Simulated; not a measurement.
# La8Al8O23 at 2 levels of theory: results, times and hardware

The system is a supercell of composition La8Al8O23. A run at the PBE0 level (39 atoms, 1×1×1 k mesh) took 28 s, on 8 threads of an Arm Neoverse V1.

Cell: 39 atoms, edges of 5.395, 10.789 and 10.789 Å, angles of 60.2°, 11.44 Å³ per atom. Single point with forces, computed with an electronic-structure code. Settings: plane waves to 420 eV with PAW (an earlier set); a 1×1×1 k mesh; no spin polarisation. PBE0 took 28 s on 8 threads of an Arm Neoverse V1. Result: gap 4.37 eV, largest force 0.215 eV/Å.

At one k point in this cell, the results of PBE0 may be off.

Starting cell: 39 atoms, edges of 5.395, 10.789 and 10.789 Å, angles of 60.2°, 11.44 Å³ per atom. Its atoms' positions may differ from those above. Relaxation of the atoms, computed with an electronic-structure code. Settings: plane waves to 420 eV with PAW (an earlier set); a 1×1×1 k mesh; no spin polarisation. PBE took 8.9 s on 8 threads of an Arm Neoverse V1. Result: gap 2.73 eV.

The PBE0 run was launched with `dft run input.yaml --threads 8 --pin off --max-ram 18841MiB --backend cpu --events-out ev --progress --plain --runs-dir out`.

Each time is the wall time of a single run on a shared host, where other jobs can slow it. The times of the program are those of a development build of December 2026. Gaps lie between the cell's highest filled and lowest empty level on the k mesh. The 1×1×1 mesh is coarse, and a denser one would cost more. Results belong to these settings; their convergence is not shown here.
